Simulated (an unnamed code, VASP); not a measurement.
# The cost of calculations on CaPtCl6

The system is a crystal of composition CaPtCl6. A run at the r²SCAN level (8 atoms, 6×6×6 k mesh) needed 23 s in the unnamed code, on 4 threads of an Arm Neoverse V2, building on an earlier run.

Cell: 8 atoms, space group R-3, edges of 6.892 Å, angles of 55.1°, 25.63 Å³ per atom. Single points, computed with the unnamed code. Settings: no spin polarisation. Hardware for each run: 4 threads of an Arm Neoverse V2.
- LDA (plane waves to 420 eV with PAW; 6×6×6 mesh; also forces, stress, bands on a path, DOS, Bader charges, populations and fields on a grid): 35 s; gap 1.55 eV, pressure −4.6 GPa, largest force 0.369 eV/Å
- PBE (plane waves to 420 eV with PAW; 3×3×3 mesh; also forces and stress): 0.82 s; gap 1.80 eV, pressure 0.0 GPa, largest force 0.001 eV/Å
- r²SCAN (plane waves to 500 eV with PAW; 6×6×6 mesh; started from an earlier run; also bands on a path): 23 s; gap 1.96 eV

No ratio to PBE is drawn for r²SCAN, since the runs differ in settings.

Starting cell: 8 atoms, space group R-3, edges of 6.763 Å, angles of 54.4°, 23.77 Å³ per atom. Relaxation of cell and atoms, computed with VASP 6.6.1. Settings: plane waves to 550 eV with PAW (Ca_sv, Cl, Pt); a 4×4×4 k mesh; no spin polarisation. r²SCAN+rVV10 result: relaxed volume 23.87 Å³/atom, gap 1.93 eV.

r²SCAN+rVV10 includes a first relaxation with PBE.

The r²SCAN run was launched with `dft run input.yaml --threads 4 --pin off --max-ram 8192MiB --backend cpu --events-out ev --progress --plain --runs-dir out`.

Each time is the wall time of a single run on a host shared with other jobs, which makes it rough. The unnamed code was a development build of December 2026, and later builds may differ in speed. Gaps are read on the k mesh, which can miss the band edges. The results hold for the settings shown, and need not be converged.
